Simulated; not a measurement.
# How long does r²SCAN take for Sb2Se5?

The system is a crystal of composition Sb2Se5. A run at the r²SCAN level (7 atoms, 8×8×4 k mesh) finished in 67 s, on 1 thread of an Intel Xeon 6975P-C (Granite Rapids).

Starting cell: 7 atoms, space group C2/m, edges of 7.400, 7.400 and 11.563 Å, angles of 123.5°, 123.5° and 30.2°, 37.36 Å³ per atom. Relaxation of cell and atoms, computed with an electronic-structure code. Settings: plane waves to 420 eV with PAW; an 8×8×4 k mesh; no spin polarisation. PBE took 11 min on 1 thread of an Intel Xeon 6975P-C (Granite Rapids). Result: relaxed volume 38.10 Å³/atom, gap 1.46 eV.

Another cell: 7 atoms, space group C2/m, edges of 7.192, 7.192 and 12.472 Å, angles of 124.2°, 124.2° and 30.6°, 38.10 Å³ per atom. Single point with forces and stress, run with an electronic-structure code. Settings: plane waves to 500 eV with PAW; an 8×8×4 k mesh; no spin polarisation. r²SCAN took 67 s on 1 thread of an Intel Xeon 6975P-C (Granite Rapids). Result: gap 1.76 eV, pressure −1.0 GPa, largest force 0.313 eV/Å.

The r²SCAN run was launched with `dft run input.yaml --threads 1 --pin off --max-ram 2560MiB --backend cpu --events-out ev --progress --plain --runs-dir out`.

Times are wall-clock times, each measured once on a host shared with other jobs, which makes it rough. The program was a development build of December 2026, and later builds may differ in speed. Gaps are read on the k mesh, which can miss the band edges. The results hold for the settings shown, and need not be converged.
